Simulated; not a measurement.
# How long does CCSD(T) take for InBH3O?

InBH3O (SMILES O[BH][InH+]) has 6 atoms, and is taken here with a charge of +1 and with spin multiplicity 1. A run at the CCSD(T)/def2-TZVPP level (154 basis functions) took 2.0 min, on 1 thread of an AMD EPYC (Zen 3).

Neighbour distances include: In–B 2.55 Å, B–O 1.26 Å, In–H 1.85 Å, O–H 0.97 Å. Single points, computed with an electronic-structure code. Each one ran with 1 thread of an AMD EPYC (Zen 3).

| Method | Basis | Energy (hartree) | Wall time | Notes |
| --- | --- | --- | --- | --- |
| r²SCAN-D4 | def2-SVP (69 functions) | −291.68877 | 4.8 s | no search from other starts; core potential |
| HF | STO-3G (40 functions) | −5782.68064 | 1.3 s |  |

No cost ratio is given, since the runs differ in settings.

Another geometry was used too. Neighbour distances include: In–B 2.33 Å, B–O 1.32 Å, In–H 1.71 Å, O–H 0.97 Å. Single point, run with an electronic-structure code. Settings: def2-TZVPP (154 functions); core potential. CCSD(T) (6 frozen orbitals) took 2.0 min on 1 thread of an AMD EPYC (Zen 3). Result: energy −290.97029 hartree, correlation energy −0.63014 hartree.

The CCSD(T)/def2-TZVPP run was launched with `dft run input.yaml --threads 1 --pin off --max-ram 2610MiB --events-out events.jsonl --progress --plain --runs-dir runs`.

Each time is the wall time of a single run on a host shared with other jobs, which makes it rough. The program was a development build of December 2026, and later builds may differ in speed. Unless noted, its times include a search for a lower state from other starts. Results belong to these settings; their convergence is not shown here.
